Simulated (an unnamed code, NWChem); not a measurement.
# C2H6Cr at 2 levels of theory: results, times and hardware

C2H6Cr (SMILES [CH3][Cr][CH3]) has 9 atoms, and is taken here as neutral and with spin multiplicity 1. A run at the PBE0/def2-SVP level (89 basis functions) finished in 51 s in NWChem, on 1 thread of an AMD EPYC 9R14 (Zen 4).

Neighbour distances: Cr–C 1.98 Å, C–H 1.09 to 1.11 Å. Single point with forces, computed with NWChem 7.3.0. Settings: def2-SVP (89 functions). PBE0 took 51 s on 1 thread of an AMD EPYC 9R14 (Zen 4). Result: energy −1123.59968 hartree, HOMO–LUMO gap 3.62 eV, dipole 1.48 D.

Neighbour distances at the start: Cr–C 2.02 Å, C–H 1.10 to 1.11 Å. Geometry optimisation, computed with the unnamed code. Settings: def2-TZVP (143 functions); no search from other starts; PBE-D4 on 2 threads of an Intel Xeon 6975P-C (Granite Rapids). Result: energy −1123.83834 hartree, HOMO–LUMO gap 0.23 eV, dipole 0.38 D.

The PBE0/def2-SVP run was launched with `nwchem test.nw > test.out`.

Each time is the wall time of a single run on a host shared with other jobs, which makes it rough. The results hold for the settings shown, and need not be converged.
